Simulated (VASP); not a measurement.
# What PBEsol and r²SCAN cost for Sb

The system is a crystal of composition Sb. A relaxation of cell and atoms at the r²SCAN level (1 atom, 21×21×18 k mesh) needed 44 min in VASP, with 1 MPI rank on an AMD EPYC 7571.

Starting cell: 1 atom, space group P6/mmm, edges of 3.349, 3.349 and 3.129 Å, angles of 90°, 90° and 120°, 30.39 Å³ per atom. Relaxations of cell and atoms, computed with VASP 6.6.1. Settings: plane waves to 600 eV with PAW (Sb); no spin polarisation.

| Method | k mesh | Relaxed volume (Å³/atom) | Gap (eV) | Wall time | Hardware |
| --- | --- | --- | --- | --- | --- |
| PBEsol | 6×6×6 | 28.40 | none | 14 s | 1 MPI rank, Intel Xeon |
| r²SCAN | 21×21×18 | 28.66 | none | 44 min | 1 MPI rank, AMD EPYC 7571 |

No ratio is drawn from the two times, since the runs differ in hardware and settings. The time of r²SCAN includes a first step with PBE, which took 93 s.

Each step of the r²SCAN run was launched with `mpirun -np 1 vasp_std > vasp.out`.

Times are wall-clock times, each measured once on a shared host, where other jobs can slow it. The results hold for the settings shown, and need not be converged.
